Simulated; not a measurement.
# Mg4Se3O: results and run times by method

The system is a crystal of composition Mg4Se3O. A run at the r²SCAN level (8 atoms, 6×6×6 k mesh) finished in 45 s, on 2 threads of an Arm Neoverse N1. Every run below took under a minute.

Cell: 8 atoms, space group I-42m, edges of 6.754 Å, angles of 130.7°, 130.7° and 72.3°, 21.64 Å³ per atom. Single points with forces and stress, run with an electronic-structure code. Settings: a 6×6×6 k mesh; no spin polarisation. Each one ran with 2 threads of an Arm Neoverse N1.
- PBE (plane waves to 420 eV with PAW; also bands on a path): 27 s; gap 1.71 eV, pressure 1.4 GPa, largest force 0.006 eV/Å
- r²SCAN (plane waves to 500 eV with PAW): 45 s; gap 2.27 eV, pressure 0.0 GPa, largest force 0.001 eV/Å

No ratio is drawn from the two times, since the runs differ in settings.

The r²SCAN run was launched with `dft run input.yaml --threads 2 --pin off --max-ram 3686MiB --backend cpu --events-out ev --progress --plain --runs-dir out`.

Each time is the wall time of a single run on a host shared with other jobs, which makes it rough. The program was a development build of December 2026, and later builds may differ in speed. Gaps are read on the k mesh, which can miss the band edges. Results belong to these settings; their convergence is not shown here.
